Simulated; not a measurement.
# LiH3O2 at 2 levels of theory: results, times and hardware

The system is a crystal of composition LiH3O2. A run at the r²SCAN level (6 atoms, 6×6×6 k mesh) needed 4.9 s, on 1 thread of an AMD EPYC 9R45 (Zen 5). Every run below took under ten seconds.

Starting cell: 6 atoms, space group Amm2, edges of 3.590, 4.641 and 4.641 Å, angles of 59.2°, 90° and 90°, 11.07 Å³ per atom. Relaxation of cell and atoms, run with an electronic-structure code. Settings: plane waves to 420 eV with PAW; a 6×4×4 k mesh; no spin polarisation. PBE took 5.9 s on 1 thread of an AMD EPYC 9R45 (Zen 5). Result: relaxed volume 11.65 Å³/atom, gap 4.27 eV.

Another cell: 6 atoms, space group Amm2, edges of 3.612, 4.715 and 4.715 Å, angles of 60.7°, 90° and 90°, 11.68 Å³ per atom. Single point with forces and stress, computed with an electronic-structure code. Settings: plane waves to 500 eV with PAW; a 6×6×6 k mesh; no spin polarisation. r²SCAN took 4.9 s on 1 thread of an AMD EPYC 9R45 (Zen 5). Result: gap 4.72 eV, pressure −1.6 GPa, largest force 0.530 eV/Å.

The forces show that the atoms are well away from equilibrium.

The r²SCAN run was launched with `dft run input.yaml --threads 1 --pin off --max-ram 2560MiB --backend cpu --events-out ev --progress --plain --runs-dir out`.

Each time is the wall time of a single run on a shared host, where other jobs can slow it. The times of the program are those of a development build of December 2026. Gaps are read on the k mesh, which can miss the band edges. The results hold for the settings shown, and need not be converged.
